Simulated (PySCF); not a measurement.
# The cost of calculations on C7H4N2

C7H4N2 (SMILES CC=C(C#N)C#CC#N) has 13 atoms, and is taken here as neutral and with spin multiplicity 1. An NMR calculation at the PBE0/pcSseg-1 level (173 basis functions) finished in 20 s in PySCF, on 1 thread of an AMD EPYC 7B13 (Zen 3). Every run below took under a minute.

Neighbour distances: C–N 1.15 Å, C–C 1.21 to 1.48 Å, C–H 1.08 to 1.09 Å. NMR calculations with field gradients, computed with PySCF 2.14.0 (with in-house routines). Settings: density fitting. Each run used 1 thread of an AMD EPYC 7B13 (Zen 3).
- LDA (6-31G*, 134 functions; continuum solvent, chloroform; also a triplet excitation): 10 s; mean C shielding 104.0 ppm, mean H shielding 28.05 ppm, HOMO–LUMO gap 3.40 eV
- PBE0 (pcSseg-1, 173 functions): 20 s; mean C shielding 89.5 ppm, mean H shielding 27.98 ppm, HOMO–LUMO gap 5.23 eV

No cost ratio is given, since the runs differ in settings.

Each time is the wall time of a single run on a shared host, where other jobs can slow it. The results hold for the settings shown, and need not be converged.
